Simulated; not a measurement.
The cost of calculations on ScInTeSe

The system is a crystal of composition ScInTeSe. A run at the r²SCAN level (4 atoms, 12×12×12 k mesh) finished in 2.2 min, on 1 thread of an Intel Xeon at 2.7 GHz. Every run below took under five minutes.

Cell: 4 atoms, space group R3m, edges of 8.218 Å, angles of 28.8°, 28.47 Å³ per atom. Single points with forces and stress, run with an electronic-structure code. Settings: a 12×12×12 k mesh; no spin polarisation. Each one ran with 1 thread of an Intel Xeon at 2.7 GHz.

Method  Basis        Gap (eV)  Pressure (GPa)  Largest force (eV/Å)  Wall time  Notes
PBE     PAW, 420 eV  none      0.0             0.001                 4.4 min    also bands on a path, DOS, Bader charges, populations and fields on a grid
r²SCAN  PAW, 500 eV  none      −0.5            0.048                 2.2 min

No cost ratio is given, since the runs differ in settings.

The r²SCAN run was launched with:
    dft run input.yaml --threads 1 --pin off --max-ram 2560MiB --backend cpu --events-out ev --progress --plain --runs-dir out

Each time is the wall time of a single run on a host shared with other jobs, which makes it rough. The program was a development build of December 2026, and later builds may differ in speed. Results belong to these settings; their convergence is not shown here.
